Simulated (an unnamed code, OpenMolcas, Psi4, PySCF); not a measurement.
# Timings for Li2H2S2: PBE, CCSD(T) and more

Li2H2S2 has 6 atoms, and is taken here as neutral and with spin multiplicity 1. A run at the CCSD(T)/def2-TZVPP level (150 basis functions) finished in 8.0 s in the unnamed code, on 4 threads of an Arm Neoverse V2, building on an earlier run.

Neighbour distances: Li–S 2.32 Å, Li–Li 2.61 Å, S–H 1.35 Å. Single points, computed with the unnamed code. Settings: no search from other starts; started from an earlier run. Hardware for each run: 4 threads of an Arm Neoverse V2.

| Method | Basis | Energy (hartree) | Correlation energy (hartree) | HOMO–LUMO gap (eV) | Dipole (D) | Wall time | Notes |
| --- | --- | --- | --- | --- | --- | --- | --- |
| PBE-D4 | def2-TZVP (114 functions) | −812.41230 | – | 4.09 | 1.64 | 1.3 s | also forces |
| revPBE-D4 | def2-TZVP (114 functions) | −812.66345 | – | 4.06 | – | 0.75 s |  |
| r²SCAN-D4 | def2-TZVP (114 functions) | −812.73852 | – | 4.92 | – | 1.5 s |  |
| CAM-B3LYP-D4 | def2-TZVP (114 functions) | −812.80601 | – | 7.62 | – | 0.95 s |  |
| r²SCAN0-D4 | def2-TZVP (114 functions) | −812.73033 | – | 6.33 | – | 1.8 s |  |
| r²SCANh-D4 | def2-TZVP (114 functions) | −812.73506 | – | 5.49 | – | 1.8 s |  |
| B2PLYP | def2-TZVP (114 functions) | −812.53284 | – | – | – | 1.3 s | 10 frozen orbitals |
| MP2 | def2-TZVP (114 functions) | −811.74180 | −0.43657 | – | – | 0.40 s | 10 frozen orbitals |
| RPA@PBE | def2-TZVP (114 functions) | −812.05456 | −0.77727 | – | – | 1.1 s | 10 frozen orbitals |
| CCSD(T) | def2-TZVPP (150 functions) | −811.82676 | −0.51917 | – | – | 8.0 s | 10 frozen orbitals |

No ratio to PBE-D4/def2-TZVP is drawn for the higher levels, since the runs differ in settings.

Another geometry was used too. Neighbour distances: Li–S 2.33 Å, Li–Li 2.82 Å, S–H 1.32 Å. Single points, run with Psi4 1.11.

| Method | Basis | Energy (hartree) | Correlation energy (hartree) | HOMO–LUMO gap (eV) | Dipole (D) | Hardware | Notes |
| --- | --- | --- | --- | --- | --- | --- | --- |
| PBE | 3-21G (48 functions) | −808.31992 | – | 3.77 | 3.55 | 1 thread, Intel Xeon Platinum 8275CL (Skylake/Cascade Lake) | also forces |
| HF | def2-TZVP (114 functions) | −811.30268 | – | 9.77 | 2.96 | 1 thread, AMD EPYC 7R43 (Zen 3) |  |
| PBE0 | def2-SVPD (94 functions) | −812.21390 | – | 5.62 | 2.55 | 1 thread, AMD EPYC 9R45 (Zen 5) | also forces |
| DSD-PBEP86 | def2-TZVP (114 functions) | −812.14564 | – | – | – | 1 thread, Intel Xeon 6975P-C (Granite Rapids) | 10 frozen orbitals; density fitting for correlation |
| MP2 | def2-TZVP (114 functions) | −811.73846 | −0.43578 | – | – | 1 thread, AMD EPYC 7R43 (Zen 3) | 10 frozen orbitals |
| MP3 | def2-TZVP (114 functions) | −811.78716 | −0.48447 | – | – | 1 thread, Intel Xeon 6975P-C (Granite Rapids) | 10 frozen orbitals |
| CCSD | def2-TZVP (114 functions) | −811.78781 | −0.48513 | – | – | 1 thread, Intel Xeon Platinum 8488C (Sapphire Rapids) | 10 frozen orbitals |

No ratio to PBE/3-21G is drawn for the higher levels, since the runs differ in hardware and settings. MP2/def2-TZVP gives 90 % of the correlation energy of CCSD/def2-TZVP.

The geometry is the same as just above. Single points, computed with OpenMolcas 26.06. Each one ran with 1 thread of an Arm Neoverse V1.

| Method | Basis | Energy (hartree) | Correlation energy (hartree) | HOMO–LUMO gap (eV) | Dipole (D) | Notes |
| --- | --- | --- | --- | --- | --- | --- |
| PBE | 3-21G (48 functions) | −808.31991 | – | 3.77 | 3.55 | also forces |
| HF | def2-SVP (64 functions) | −811.02253 | – | 9.54 | 3.11 | also forces |
| PBE0 | def2-SVP (64 functions) | −812.19794 | – | 5.44 | 2.91 | also forces |
| MP2 | 6-311+G** (116 functions) | −811.62686 | −0.32645 | – | – | 10 frozen orbitals; also forces |
| CISD | ANO-RCC-VDZ (48 functions) | −813.57811 | −0.16225 | – | – | 9 frozen orbitals; DKH2 |
| CCSD(T) | 6-311G** (100 functions) | −811.67111 | −0.37260 | – | – | 10 frozen orbitals; Cholesky decomposition |

The geometry is the same as just above. Single points, run with PySCF 2.14.0. Hardware for each run: 1 thread of an Intel Xeon Platinum 8375C (Ice Lake).

| Method | Basis | Energy (hartree) | Correlation energy (hartree) | HOMO–LUMO gap (eV) | Dipole (D) | Notes |
| --- | --- | --- | --- | --- | --- | --- |
| PBE | 3-21G (48 functions) | −808.31992 | – | 3.77 | 3.55 | also forces |
| HF | def2-SVP (64 functions) | −811.02253 | – | 9.54 | 3.11 | also forces |
| PBE0 | def2-SVP (64 functions) | −812.19794 | – | 5.44 | 2.91 | also forces |
| CCSD(T) | 6-311G** (100 functions) | −811.67111 | −0.37260 | – | – | 10 frozen orbitals |

No ratio to PBE/3-21G is drawn for PBE0/def2-SVP or CCSD(T)/6-311G**, since the runs differ in settings.

The CCSD(T)/def2-TZVPP run was launched with `dft run in.yaml --threads 4 --pin off --events-out ev --progress --plain --max-ram 3916MiB`.

Times are wall-clock times, each measured once on a shared host, where other jobs can slow it. The unnamed code was a development build of December 2026, and later builds may differ in speed. Results belong to these settings; their convergence is not shown here.
